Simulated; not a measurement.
CHNSi: results and run times by method

CHNSi has 4 atoms, and is taken here as neutral and with spin multiplicity 5, which need not be its ground state. A run at the CCSD(T)/def2-QZVPP level (214 basis functions) finished in 59 s, on 4 threads of an Arm Neoverse V1.

Neighbour distances: Si–N 2.10 Å, Si–C 1.95 Å, C–N 1.24 Å, N–H 1.01 Å. Single points, run with an electronic-structure code. Settings: unrestricted.

Method    Basis                       Energy (hartree)  Correlation energy (hartree)  Wall time  Hardware                                            Notes
BLYP      cc-pVDZ (51 functions)      −382.61726        –                             9.0 s      1 thread, Intel Xeon at 2.5 GHz
PBE       cc-pVDZ (51 functions)      −382.39235        –                             10 s       1 thread, Intel Xeon at 2.5 GHz
r²SCAN    cc-pVDZ (51 functions)      −382.57952        –                             16 s       1 thread, Intel Xeon at 2.5 GHz
HF        cc-pVDZ (51 functions)      −381.58735        –                             2.5 s      1 thread, Intel Xeon at 2.5 GHz
B3LYP     cc-pVDZ (51 functions)      −382.65797        –                             9.5 s      1 thread, Intel Xeon at 2.5 GHz
PBE0      cc-pVDZ (51 functions)      −382.42012        –                             13 s       1 thread, Intel Xeon at 2.5 GHz
ωB97M-V   cc-pVDZ (51 functions)      −382.58574        –                             27 s       1 thread, Intel Xeon at 2.5 GHz
B2PLYP    cc-pVDZ (51 functions)      −382.42564        –                             16 s       1 thread, Intel Xeon at 2.5 GHz                     7 frozen orbitals
MP2       6-31G (33 functions)        −381.69340        −0.19947                      4.7 s      1 thread, Intel Xeon at 2.5 GHz                     7 frozen orbitals; also forces
RPA@PBE   cc-pVDZ (51 functions)      −382.08210        −0.52984                      14 s       1 thread, Intel Xeon at 2.5 GHz                     7 frozen orbitals
CCSD(T)   cc-pVDZ (51 functions)      −381.93526        −0.34791                      28 s       1 thread, Intel Xeon at 2.5 GHz                     7 frozen orbitals
CCSD(T)   def2-TZVPP (118 functions)  −382.04789        −0.42258                      21 s       1 × NVIDIA H100 + 2 threads, AMD EPYC 7R13 (Zen 3)  7 frozen orbitals
CCSD(T)   def2-QZVPP (214 functions)  −382.08510        −0.44713                      59 s       4 threads, Arm Neoverse V1                          7 frozen orbitals
CCSDT(Q)  cc-pVDZ (51 functions)      −381.93786        −0.35051                      2.8 min    1 thread, Intel Xeon at 2.5 GHz                     7 frozen orbitals

No ratio to PBE/cc-pVDZ is drawn for the higher levels, because of different hardware or settings or searches for a lower state. CCSDT(Q)/cc-pVDZ lies 2.60 millihartree below CCSD(T)/cc-pVDZ. A busy host probably lengthened the runs of PBE/cc-pVDZ, MP2/6-31G and CCSD(T)/cc-pVDZ.

The CCSD(T)/def2-QZVPP run was launched with:
    dft run in.yaml --threads 4 --pin off --events-out ev --progress --plain --max-ram 9574MiB

Each time is the wall time of a single run on a host shared with other jobs, which makes it rough. Other jobs may have used the GPU too. The program was a development build of December 2026, and later builds may differ in speed. Unless noted, its times include a search for a lower state from other starts. Results belong to these settings; their convergence is not shown here.
